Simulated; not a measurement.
AlSi5H12: results and run times by method

AlSi5H12 has 18 atoms, and is taken here with a charge of −1 and with spin multiplicity 1. A run at the CCSD(T)/def2-SVPD level (240 basis functions) finished in 5.6 min, on 4 threads of an Arm Neoverse V1, building on an earlier run. Every run below took under ten minutes.

Neighbour distances: Si–Si 2.35 to 2.36 Å, Al–Si 2.50 Å, Si–H 1.50 to 1.51 Å, Al–H 1.62 Å. Single points, computed with an electronic-structure code. Settings: no search from other starts. Each one ran with 4 threads of an Arm Neoverse V1.

Method     Basis                       Energy (hartree)  Correlation energy (hartree)  HOMO–LUMO gap (eV)  Wall time  Notes
PBE-D4     def2-SVPD (240 functions)   −1695.78216       –                             4.19                4.9 s      started from an earlier run
r²SCAN-D4  def2-TZVPD (366 functions)  −1697.08820       –                             4.49                15 s       started from an earlier run
HF         6-31G (102 functions)       −1693.31066       –                             11.51               0.80 s
B3LYP-D4   6-31G (102 functions)       −1697.11372       –                             6.20                2.3 s
PBE0-D4    def2-SVPD (240 functions)   −1695.96410       –                             5.81                7.0 s      started from an earlier run
B2PLYP     def2-TZVPD (366 functions)  −1696.48536       –                             –                   26 s       30 frozen orbitals; started from an earlier run
RPA@PBE    def2-SVPD (240 functions)   −1694.26984       −1.24840                      –                   11 s       30 frozen orbitals; started from an earlier run
CCSD(T)    def2-SVPD (240 functions)   −1693.86461       −0.76677                      –                   5.6 min    30 frozen orbitals; started from an earlier run

No ratio to PBE-D4/def2-SVPD is drawn for the higher levels, because of different settings or a start from an earlier run.

The CCSD(T)/def2-SVPD run was launched with:
    dft run in.yaml --threads 4 --pin off --events-out ev --progress --plain --max-ram 4787MiB

Times are wall-clock times, each measured once on a host shared with other jobs, which makes it rough. The program was a development build of December 2026, and later builds may differ in speed. The results hold for the settings shown, and need not be converged.
